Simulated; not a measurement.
# The cost of calculations on C3H6BN

C3H6BN (SMILES BCC#CN) has 11 atoms, and is taken here as neutral and with spin multiplicity 1. A run at the CCSD(T)/def2-SVP level (100 basis functions) took 4.5 s, on 2 threads of an Intel Xeon 6975P-C (Granite Rapids). Every run below took under ten seconds.

Neighbour distances include: C–N 1.35 Å, C–C 1.22 to 1.45 Å, B–C 1.56 Å, N–H 1.01 Å. Single points, run with an electronic-structure code. Each one ran with 2 threads of an Intel Xeon 6975P-C (Granite Rapids).

| Method | Basis | Energy (hartree) | Correlation energy (hartree) | Wall time | Notes |
| --- | --- | --- | --- | --- | --- |
| MP2 | def2-TZVPP (239 functions) | −196.99487 | −0.78049 | 2.9 s | 5 frozen orbitals |
| CCSD(T) | def2-SVP (100 functions) | −196.70209 | −0.70713 | 4.5 s | 5 frozen orbitals |

No cost ratio is given, since the runs differ in settings.

Another geometry was used too. Neighbour distances include: C–N 1.35 Å, C–C 1.20 to 1.45 Å, B–C 1.57 Å, N–H 1.01 Å. Single point, computed with an electronic-structure code. Settings: def2-SVP (100 functions); no search from other starts. r²SCAN-D4 took 0.70 s on 2 threads of an Intel Xeon 6975P-C (Granite Rapids). Result: energy −197.15503 hartree, HOMO–LUMO gap 3.03 eV.

The CCSD(T)/def2-SVP run was launched with `dft run input.yaml --threads 2 --pin off --max-ram 5220MiB --events-out events.jsonl --progress --plain --runs-dir runs`.

Each time is the wall time of a single run on a shared host, where other jobs can slow it. The program was a development build of December 2026, and later builds may differ in speed. Unless noted, its times include a search for a lower state from other starts. Results belong to these settings; their convergence is not shown here.
